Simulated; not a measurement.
# The cost of calculations on C7H12

C7H12 has 19 atoms, and is taken here with a charge of +1 and with spin multiplicity 2. A run at the CCSD(T)/def2-TZVPP level (385 basis functions) needed 6.2 min, on one NVIDIA H100 GPU and 2 threads of an AMD EPYC 7R13 (Zen 3).

Neighbour distances: C–C 1.34 to 1.53 Å, C–H 1.09 to 1.10 Å. Single points, run with an electronic-structure code. Settings: unrestricted. Each one ran with one NVIDIA H100 GPU and 2 threads of an AMD EPYC 7R13 (Zen 3).

| Method | Basis | Energy (hartree) | Correlation energy (hartree) | Wall time | Notes |
| --- | --- | --- | --- | --- | --- |
| PBE-D4 | def2-TZVPP (385 functions) | −273.39802 | – | 16 s |  |
| r²SCAN-D4 | def2-TZVPP (385 functions) | −273.60174 | – | 18 s |  |
| B3LYP-D4 | def2-TZVPP (385 functions) | −273.79743 | – | 15 s |  |
| PBE0-D4 | def2-TZVPP (385 functions) | −273.44131 | – | 15 s |  |
| ωB97M-V | def2-TZVPP (385 functions) | −273.61579 | – | 40 s |  |
| B2PLYP | def2-TZVPP (385 functions) | −273.49626 | – | 19 s | 7 frozen orbitals |
| MP2 | def2-QZVPP (759 functions) | −273.10307 | −1.19492 | 33 s | 7 frozen orbitals |
| CCSD(T) | def2-TZVPP (385 functions) | −273.14188 | −1.24606 | 6.2 min | 7 frozen orbitals |

No ratio to PBE-D4/def2-TZVPP is drawn for the higher levels, because of different settings or searches for a lower state.

The CCSD(T)/def2-TZVPP run was launched with `dft run in.yaml --threads 2 --pin off --events-out ev --progress --plain --max-ram 32768MiB --backend cuda --devices 0, --max-vram 18GiB`.

Each time is the wall time of a single run on a host shared with other jobs, which makes it rough. Other jobs may have used the GPU too. The program was a development build of December 2026, and later builds may differ in speed. Unless noted, its times include a search for a lower state from other starts. The results hold for the settings shown, and need not be converged.
